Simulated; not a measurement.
Na4: results and run times by method

Na4 has 4 atoms, and is taken here as neutral and with spin multiplicity 5, which need not be its ground state. A run at the CCSD(T)/def2-TZVPP level (128 basis functions) took 28 s, on 4 threads of an Arm Neoverse V1, building on an earlier run.

Neighbour distances: Na–Na 3.79 to 3.80 Å. Single points, run with an electronic-structure code. Settings: unrestricted; no search from other starts. Each one ran with 4 threads of an Arm Neoverse V1.

Method     Basis                       Energy (hartree)  Correlation energy (hartree)  Wall time  Notes
BLYP       def2-TZVP (128 functions)   −649.10903        –                             2.5 s      started from an earlier run
PBE        def2-TZVP (128 functions)   −648.65639        –                             2.1 s      started from an earlier run
r²SCAN     def2-TZVP (128 functions)   −648.99901        –                             5.5 s      started from an earlier run
HF         STO-3G (36 functions)       −638.68121        –                             0.15 s
BHLYP      def2-TZVP (128 functions)   −649.06860        –                             3.0 s      started from an earlier run
CAM-B3LYP  def2-TZVP (128 functions)   −649.06358        –                             3.3 s      started from an earlier run
r²SCANh    def2-TZVP (128 functions)   −648.98734        –                             6.5 s      started from an earlier run
MP2        def2-TZVP (128 functions)   −648.07103        −0.66982                      1.6 s      4 frozen orbitals; started from an earlier run
RPA@PBE    def2-TZVP (128 functions)   −648.42882        −1.04439                      3.2 s      4 frozen orbitals; started from an earlier run
CCSD(T)    def2-TZVPP (128 functions)  −648.10820        −0.70699                      28 s       4 frozen orbitals; started from an earlier run

No ratio to PBE/def2-TZVP is drawn for the higher levels, because of different settings or a start from an earlier run.

The CCSD(T)/def2-TZVPP run was launched with:
    dft run in.yaml --threads 4 --pin off --events-out ev --progress --plain --max-ram 3916MiB

Each time is the wall time of a single run on a shared host, where other jobs can slow it. The program was a development build of December 2026, and later builds may differ in speed. Results belong to these settings; their convergence is not shown here.
